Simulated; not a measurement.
The cost of calculations on BSiH4SeF

BSiH4SeF (SMILES B[SiH](F)[SeH]) has 8 atoms, and is taken here as neutral and with spin multiplicity 1. A geometry optimisation at the B3LYP-D4/def2-SVP level (98 basis functions) needed 52 s, on 2 threads of an Arm Neoverse V2. Every run below took under a minute.

Neighbour distances at the start include: Si–Se 2.26 Å, Si–F 1.66 Å, B–Si 1.88 Å, Se–H 1.55 Å. Geometry optimisations, computed with an electronic-structure code. Settings: def2-SVP (98 functions).

Method    Energy (hartree)  Dipole (D)  Wall time  Hardware
PBE-D4    −2817.06555       1.05        20 s       4 threads, Arm Neoverse V1
B3LYP-D4  −2817.77835       0.94        52 s       2 threads, Arm Neoverse V2

No cost ratio is given, since the runs differ in hardware and settings.

The B3LYP-D4 run was launched with:
    dft run input.yaml --threads 2 --pin off --max-ram 3072MiB --backend cpu --events-out ev --progress --plain --runs-dir out

Times are wall-clock times, each measured once on a host shared with other jobs, which makes it rough. The program was a development build of December 2026, and later builds may differ in speed. Unless noted, its times include a search for a lower state from other starts. Results belong to these settings; their convergence is not shown here.
